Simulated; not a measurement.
The cost of calculations on AgSnSi

AgSnSi (SMILES [Si+]1=[Sn+][Ag-]1) has 3 atoms, and is taken here with a charge of +1 and with spin multiplicity 1. A run at the CCSD(T)/def2-TZVPP level (148 basis functions) took 3.1 min, on 1 thread of an Intel Xeon at 2.5 GHz (Skylake/Cascade Lake).

Neighbour distances: Ag–Sn 2.99 Å, Sn–Si 2.73 Å, Ag–Si 2.53 Å. Single points, computed with an electronic-structure code. Settings: core potential. Each run used 1 thread of an Intel Xeon at 2.5 GHz (Skylake/Cascade Lake).

Method   Basis                       Energy (hartree)  Correlation energy (hartree)  HOMO–LUMO gap (eV)  Wall time  Notes
PBE0     def2-TZVPD (139 functions)  −650.38985        –                             1.64                16 s       also forces
CCSD(T)  def2-TZVPP (148 functions)  −649.20644        −1.06272                      –                   3.1 min    9 frozen orbitals

No cost ratio is given, since the runs differ in settings.

The CCSD(T)/def2-TZVPP run was launched with:
    dft run input.yaml --threads 1 --pin off --max-ram 2610MiB --events-out events.jsonl --progress --plain --runs-dir runs

Times are wall-clock times, each measured once on a shared host, where other jobs can slow it. The times of the program are those of a development build of December 2026. Unless noted, its times include a search for a lower state from other starts. The results hold for the settings shown, and need not be converged.
